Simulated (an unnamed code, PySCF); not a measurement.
# What KT3 cost for C8H7N

C8H7N (SMILES Cc1cccc(C#N)c1) has 16 atoms, and is taken here as neutral and with spin multiplicity 1.

Neighbour distances: C–N 1.15 Å, C–C 1.38 to 1.50 Å, C–H 1.08 to 1.09 Å. NMR calculations, computed with PySCF 2.14.0 (with in-house routines). Settings: pcSseg-2 (422 functions); density fitting. Each run used 2 threads of an Intel Xeon at 2.5 GHz.

| Method | Mean C shielding (ppm) | Mean H shielding (ppm) | HOMO–LUMO gap (eV) | Wall time | Notes |
| --- | --- | --- | --- | --- | --- |
| KT3 | 69.7 | 26.34 | 4.29 | 3.7 min |  |
| B97-2 | 64.2 | 26.19 | 5.80 | 3.3 min |  |
| PBE0 | 62.3 | 26.04 | 6.07 | 3.5 min | also field gradients and fields on a grid |
| ωB97X-D | 61.2 | 26.15 | 9.49 | 4.5 min |  |

At the same numerical settings on the same kind of machine, ωB97X-D took about 1.2 times as long as KT3. No ratio to KT3 is drawn for PBE0, since the runs differ in settings.

Another geometry was used too. Neighbour distances: C–N 1.16 Å, C–C 1.39 to 1.51 Å, C–H 1.09 to 1.10 Å. Single points, run with the unnamed code. Hardware for each run: 2 threads of an Arm Neoverse V2.

| Method | Basis | Energy (hartree) | Correlation energy (hartree) | Notes |
| --- | --- | --- | --- | --- |
| MP2 | def2-TZVPP (377 functions) | −363.04767 | −1.44860 | 9 frozen orbitals |
| CCSD(T) | def2-SVP (161 functions) | −362.50120 | −1.29948 | 9 frozen orbitals |

Neighbour distances: C–N 1.15 Å, C–C 1.38 to 1.50 Å, C–H 1.08 to 1.09 Å. Single point, run with the unnamed code. Settings: def2-SVP (161 functions); no search from other starts. r²SCAN-D4 result: energy −363.32596 hartree, HOMO–LUMO gap 4.63 eV.

The MP2/def2-TZVPP run was launched with `dft run input.yaml --threads 2 --pin off --max-ram 5220MiB --events-out events.jsonl --progress --plain --runs-dir runs`.

Each time is the wall time of a single run on a shared host, where other jobs can slow it. Results belong to these settings; their convergence is not shown here.
